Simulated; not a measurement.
# Timings for AuH: PBE, CCSDT(Q) and more

AuH has 2 atoms, and is taken here as neutral and with spin multiplicity 1. A run at the CCSDT(Q)/def2-TZVPP level (70 basis functions) needed 8.0 s, on one NVIDIA H100 GPU and 2 threads of an AMD EPYC 7R13 (Zen 3). Every run below took under a minute.

Neighbour distances: Au–H 1.71 Å. Single points, computed with an electronic-structure code. Settings: def2-TZVPP (70 functions); core potential.

| Method | Energy (hartree) | Correlation energy (hartree) | HOMO–LUMO gap (eV) | Wall time | Hardware | Notes |
| --- | --- | --- | --- | --- | --- | --- |
| PBE | −136.35535 | – | 2.91 | 0.54 s | 1 thread, AMD EPYC 7R13 (Zen 3) |  |
| r²SCAN | −136.36973 | – | – | 0.97 s | 1 thread, AMD EPYC 7R13 (Zen 3) |  |
| HF | −135.34738 | – | – | 0.43 s | 1 thread, AMD EPYC 7R13 (Zen 3) | unrestricted |
| B3LYP | −136.36828 | – | – | 0.63 s | 1 thread, AMD EPYC 7R13 (Zen 3) |  |
| PBE0 | −136.30525 | – | 4.84 | 0.55 s | 1 thread, AMD EPYC 7R13 (Zen 3) |  |
| ωB97M-V | −136.21562 | – | 8.69 | 2.3 s | 1 thread, AMD EPYC 7R13 (Zen 3) |  |
| B2PLYP | −136.10475 | – | – | 0.96 s | 1 thread, AMD EPYC 7R13 (Zen 3) | 4 frozen orbitals |
| RPA@PBE | −135.87174 | −0.54894 | – | 0.94 s | 1 thread, AMD EPYC 7R13 (Zen 3) | 4 frozen orbitals |
| CCSD(T) | −135.74532 | −0.39794 | – | 0.85 s | 1 thread, AMD EPYC 7R13 (Zen 3) | 4 frozen orbitals |
| CCSDT(Q) | −135.74472 | −0.39734 | – | 8.0 s | 1 × NVIDIA H100 + 2 threads, AMD EPYC 7R13 (Zen 3) | 4 frozen orbitals |

No ratio to PBE is drawn for the higher levels, because of different hardware or a very short run. CCSDT(Q) lies 0.60 millihartree above CCSD(T).

Neighbour distances at the start: Au–H 1.54 Å. Geometry optimisations, computed with an electronic-structure code. Settings: def2-TZVPP (70 functions); core potential. Hardware for each run: 1 thread of an Intel Xeon Platinum 8175M (Skylake).

| Method | Energy (hartree) | Dipole (D) | Wall time | Notes |
| --- | --- | --- | --- | --- |
| PBE-D4 | −136.36315 | 1.11 | 4.3 s |  |
| r²SCAN-D4 | −136.37882 | 1.25 | 7.0 s |  |
| B3LYP-D4 | −136.37594 | 1.35 | 5.2 s |  |
| B2PLYP | −136.17903 | – | 14 s | no frozen orbitals |

No ratio to PBE-D4 is drawn for r²SCAN-D4, B3LYP-D4 or B2PLYP, because of possibly different numbers of steps.

The CCSDT(Q) run was launched with `dft run in.yaml --threads 2 --pin off --events-out ev --progress --plain --max-ram 16896MiB --backend cuda --devices 0, --max-vram 18GiB`.

Each time is the wall time of a single run on a shared host, where other jobs can slow it. Other jobs may have used the GPU too. The program was a development build of December 2026, and later builds may differ in speed. Unless noted, its times include a search for a lower state from other starts. The results hold for the settings shown, and need not be converged.
